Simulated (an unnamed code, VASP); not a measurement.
# The cost of calculations on LaHO2

The system is a crystal of composition LaHO2. A relaxation of cell and atoms at the r²SCAN+rVV10 level (4 atoms, 8×8×8 k mesh) needed 42 s in the unnamed code, on 2 threads of an Arm Neoverse V1.

Starting cell: 4 atoms, space group R-3m, edges of 5.061 Å, angles of 44°, 14.20 Å³ per atom. Relaxation of cell and atoms, computed with the unnamed code. Settings: plane waves to 500 eV with PAW; an 8×8×8 k mesh; no spin polarisation. r²SCAN+rVV10 took 42 s on 2 threads of an Arm Neoverse V1. Result: relaxed volume 14.35 Å³/atom, gap 4.27 eV.

Another cell: 4 atoms, space group R-3m, edges of 4.093 Å, angles of 57.4°, 11.39 Å³ per atom. Single point with forces, stress and fields on a grid, computed with VASP 6.6.1. Settings: plane waves to 600 eV with PAW (H, La, O); an 8×8×8 k mesh; no spin polarisation; PBEsol. Result: no gap, pressure −0.3 GPa.

The r²SCAN+rVV10 run was launched with `dft run input.yaml --threads 2 --pin off --max-ram 2211MiB --backend cpu --events-out ev --progress --plain --runs-dir out`.

Each time is the wall time of a single run on a host shared with other jobs, which makes it rough. The unnamed code was a development build of December 2026, and later builds may differ in speed. Gaps are read on the k mesh, which can miss the band edges. Results belong to these settings; their convergence is not shown here.
